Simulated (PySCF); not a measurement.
C4H6ClF: results and run times by method

C4H6ClF (SMILES C=CC(Cl)CF) has 12 atoms, and is taken here as neutral and with spin multiplicity 1. An NMR calculation at the PBE0/pcSseg-1 level (139 basis functions) needed 12 s in PySCF, on 1 thread of an Arm Neoverse V1. Every run below took under a minute.

Neighbour distances: C–Cl 1.78 Å, C–F 1.37 Å, C–C 1.32 to 1.53 Å, C–H 1.08 to 1.10 Å. NMR calculations with field gradients, computed with PySCF 2.14.0 (with in-house routines). Settings: density fitting. Each run used 1 thread of an Arm Neoverse V1.

Method  Basis                     Mean C shielding (ppm)  Mean H shielding (ppm)  HOMO–LUMO gap (eV)  Wall time
BP86    3-21G (70 functions)      115.1                   27.65                   5.91                7.0 s
KT3     3-21G (70 functions)      120.3                   27.99                   6.00                7.1 s
PBE0    pcSseg-1 (139 functions)  81.8                    26.32                   7.92                12 s

No ratio to BP86/3-21G is drawn for PBE0/pcSseg-1, since the runs differ in settings.

Times are wall-clock times, each measured once on a shared host, where other jobs can slow it. Results belong to these settings; their convergence is not shown here.
